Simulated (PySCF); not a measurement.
# Timings for C7H8: OPBE and PBE0

C7H8 (SMILES C=C1C=C1C1CC1) has 15 atoms, and is taken here as neutral and with spin multiplicity 1. An NMR calculation at the PBE0/pcSseg-1 level (159 basis functions) finished in 15 s in PySCF, on 1 thread of an Arm Neoverse V2.

Neighbour distances: C–C 1.31 to 1.51 Å, C–H 1.06 to 1.08 Å. NMR calculations with field gradients, run with PySCF 2.14.0 (with in-house routines). Settings: density fitting. Each one ran with 1 thread of an Arm Neoverse V2.
- OPBE (aug-cc-pVDZ, 233 functions; continuum solvent, cyclohexane; also a triplet excitation): 28 s; mean C shielding 130.6 ppm, mean H shielding 29.01 ppm, HOMO–LUMO gap 3.66 eV
- PBE0 (pcSseg-1, 159 functions): 15 s; mean C shielding 115.1 ppm, mean H shielding 29.04 ppm, HOMO–LUMO gap 5.60 eV

No cost ratio is given, since the runs differ in settings.

Each time is the wall time of a single run on a host shared with other jobs, which makes it rough. Results belong to these settings; their convergence is not shown here.
